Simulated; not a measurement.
# C4H8Si: results and run times by method

C4H8Si (SMILES CC=C1C[SiH2]1) has 13 atoms, and is taken here as neutral and with spin multiplicity 1. A run at the CCSD(T)/def2-TZVPP level (278 basis functions) finished in 3.3 min, on 4 threads of an Arm Neoverse V1. Every run below took under five minutes.

Neighbour distances: Si–C 1.81 to 1.87 Å, C–C 1.32 to 1.51 Å, Si–H 1.48 Å, C–H 1.09 to 1.10 Å. Single points, run with an electronic-structure code. Each one ran with 4 threads of an Arm Neoverse V1.

| Method | Basis | Energy (hartree) | Correlation energy (hartree) | HOMO–LUMO gap (eV) | Dipole (D) | Wall time | Notes |
| --- | --- | --- | --- | --- | --- | --- | --- |
| LDA | def2-TZVPP (278 functions) | −444.07935 | – | 4.71 | – | 1.4 s |  |
| revPBE-D4 | def2-TZVPP (278 functions) | −446.65284 | – | 4.77 | – | 2.5 s |  |
| B97M-V | def2-TZVPP (278 functions) | −446.66129 | – | 5.26 | – | 10 s |  |
| r²SCAN-D4 | def2-TZVPP (278 functions) | −446.60375 | – | 5.18 | 0.61 | 6.0 s | also forces |
| BHLYP-D4 | def2-TZVPP (278 functions) | −446.63394 | – | 8.92 | – | 3.5 s |  |
| HSE06-D4 | def2-TZVPP (278 functions) | −446.39995 | – | 6.09 | – | 3.6 s |  |
| PBE0-D4 | def2-TZVPP (278 functions) | −446.41689 | – | 6.87 | – | 3.4 s |  |
| PBE-QIDH | def2-TZVPP (278 functions) | −446.29652 | – | – | – | 7.0 s | 9 frozen orbitals |
| MP2 | def2-QZVPP (538 functions) | −445.90433 | −0.83693 | – | – | 39 s | 9 frozen orbitals |
| RPA@PBE | def2-TZVPP (278 functions) | −446.33567 | −1.33814 | – | – | 6.5 s | 9 frozen orbitals |
| CCSD(T) | def2-TZVPP (278 functions) | −445.92522 | −0.87376 | – | – | 3.3 min | 9 frozen orbitals |

On like hardware and at like settings, PBE-QIDH/def2-TZVPP took about 4.8 times as long as LDA/def2-TZVPP, RPA@PBE/def2-TZVPP about 4.5 times and CCSD(T)/def2-TZVPP about 140 times. No ratio to LDA/def2-TZVPP is drawn for r²SCAN-D4/def2-TZVPP or MP2/def2-QZVPP, since the runs differ in settings.

The CCSD(T)/def2-TZVPP run was launched with `dft run in.yaml --threads 4 --pin off --events-out ev --progress --plain --max-ram 10444MiB`.

Each time is the wall time of a single run on a shared host, where other jobs can slow it. The times of the program are those of a development build of December 2026. Unless noted, its times include a search for a lower state from other starts. The results hold for the settings shown, and need not be converged.
